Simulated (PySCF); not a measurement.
# C2H9P2: results and run times by method

C2H9P2 (SMILES C[PH2+]CP) has 13 atoms, and is taken here with a charge of +1 and with spin multiplicity 1. An NMR calculation at the PBE0/pcSseg-1 level (127 basis functions) needed 7.9 s in PySCF, on 1 thread of an Arm Neoverse V1.

Neighbour distances: C–P 1.80 to 1.90 Å, P–H 1.41 to 1.43 Å, C–H 1.10 Å. NMR calculations, computed with PySCF 2.14.0 (with in-house routines). Settings: density fitting. Each run used 1 thread of an Arm Neoverse V1.
- PBE0 (pcSseg-1, 127 functions; continuum solvent, water): 7.9 s; mean C shielding 180.9 ppm, mean H shielding 27.87 ppm, HOMO–LUMO gap 7.78 eV
- mPW1PW91 (pcSseg-2, 284 functions): 29 s; mean C shielding 178.8 ppm, mean H shielding 27.88 ppm, HOMO–LUMO gap 6.99 eV

No ratio is drawn from the two times, since the runs differ in settings.

Times are wall-clock times, each measured once on a shared host, where other jobs can slow it. The results hold for the settings shown, and need not be converged.
